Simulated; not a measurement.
# What r²SCAN and CCSD(T) cost for B2PH5F2

B2PH5F2 (SMILES [BH3-][PH2+]B(F)F) has 10 atoms, and is taken here as neutral and with spin multiplicity 1. A run at the CCSD(T)/def2-SVP level (99 basis functions) needed 24 s, on 2 threads of an AMD EPYC (Zen 3).

Neighbour distances: B–P 1.94 to 1.97 Å, B–F 1.31 Å, P–H 1.42 Å, B–H 1.22 Å. Single points, computed with an electronic-structure code. Each one ran with 2 threads of an AMD EPYC (Zen 3).

| Method | Basis | Energy (hartree) | Correlation energy (hartree) | HOMO–LUMO gap (eV) | Dipole (D) | Wall time | Notes |
| --- | --- | --- | --- | --- | --- | --- | --- |
| PBE0 | def2-TZVPD (242 functions) | −593.57078 | – | 7.09 | 3.68 | 24 s | also forces |
| MP2 | def2-TZVPP (236 functions) | −592.99428 | −0.88025 | – | – | 16 s | 9 frozen orbitals |
| CCSD(T) | def2-SVP (99 functions) | −592.42980 | −0.74555 | – | – | 24 s | 9 frozen orbitals |

No ratio to PBE0/def2-TZVPD is drawn for MP2/def2-TZVPP or CCSD(T)/def2-SVP, since the runs differ in settings.

Another geometry was used too. Neighbour distances: B–P 1.89 to 1.93 Å, B–F 1.31 Å, P–H 1.39 Å, B–H 1.19 Å. Single point, computed with an electronic-structure code. Settings: def2-SVP (99 functions); no search from other starts. r²SCAN-D4 took 3.9 s on 2 threads of an AMD EPYC (Zen 3). Result: energy −593.39407 hartree.

The CCSD(T)/def2-SVP run was launched with `dft run input.yaml --threads 2 --pin off --max-ram 4350MiB --events-out events.jsonl --progress --plain --runs-dir runs`.

Each time is the wall time of a single run on a shared host, where other jobs can slow it. The times of the program are those of a development build of December 2026. Unless noted, its times include a search for a lower state from other starts. Results belong to these settings; their convergence is not shown here.
